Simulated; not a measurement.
# How long does RPA@PBE take for C12H12W?

C12H12W has 25 atoms, and is taken here as neutral and with spin multiplicity 3, which need not be its ground state. A run at the RPA@PBE/def2-TZVP level (484 basis functions) needed 7.5 s, on one NVIDIA H100 GPU and 2 threads of an AMD EPYC 7R13 (Zen 3), building on an earlier run.

Neighbour distances: W–C 2.06 to 2.69 Å, C–C 1.32 to 1.44 Å, C–H 1.10 Å. Single points, run with an electronic-structure code. Settings: def2-TZVP (484 functions); unrestricted; no search from other starts; core potential; started from an earlier run. Each one ran with one NVIDIA H100 GPU and 2 threads of an AMD EPYC 7R13 (Zen 3).

| Method | Energy (hartree) | Correlation energy (hartree) | Wall time | Notes |
| --- | --- | --- | --- | --- |
| PBE-D4 | −531.15087 | – | 4.3 s | density fitting |
| r²SCAN-D4 | −531.46213 | – | 5.5 s | density fitting |
| PBE0-D4 | −531.14314 | – | 3.1 s | density fitting |
| r²SCAN0-D4 | −531.35212 | – | 4.8 s | density fitting |
| ωB97X-V | −531.51412 | – | 8.0 s | density fitting |
| MP2 | −530.17335 | −2.33327 | 4.5 s | 12 frozen orbitals |
| RPA@PBE | −531.26397 | −3.56427 | 7.5 s | 12 frozen orbitals |

No ratio to PBE-D4 is drawn for the higher levels, because of different settings or a start from an earlier run.

The RPA@PBE run was launched with `dft run in.yaml --threads 2 --pin off --events-out ev --progress --plain --max-ram 31744MiB --backend cuda --devices 0, --max-vram 18GiB`.

Each time is the wall time of a single run on a host shared with other jobs, which makes it rough. Other jobs may have used the GPU too. The times of the program are those of a development build of December 2026. The results hold for the settings shown, and need not be converged.
